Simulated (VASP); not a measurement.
# TlAl at 2 levels of theory: results, times and hardware

The system is a crystal of composition TlAl. A run at the r²SCAN level (2 atoms, 16×16×16 k mesh) finished in 4.3 min in VASP, with 1 MPI rank on an Intel Xeon Platinum 8488C (Sapphire Rapids).

Cell: 2 atoms, space group F-43m, edges of 4.529 Å, angles of 60°, 32.84 Å³ per atom. Single points, run with VASP 6.6.1. Settings: a 16×16×16 k mesh; no spin polarisation.
- PBE (plane waves to 520 eV with PAW (Al, Tl_d)): 58 s with 1 MPI rank on an Intel Xeon 6975P-C (Granite Rapids); no gap, pressure −0.1 GPa
- r²SCAN (plane waves to 550 eV with PAW (Al, Tl_d); also fields on a grid): 4.3 min with 1 MPI rank on an Intel Xeon Platinum 8488C (Sapphire Rapids); no gap, pressure −1.4 GPa

No cost ratio is given, since the runs differ in hardware and settings. The time of r²SCAN includes a first step with PBE, which took 54 s.

Each step of the r²SCAN run was launched with `mpirun -np 1 vasp_std > vasp.out`.

Times are wall-clock times, each measured once on a host shared with other jobs, which makes it rough. Results belong to these settings; their convergence is not shown here.
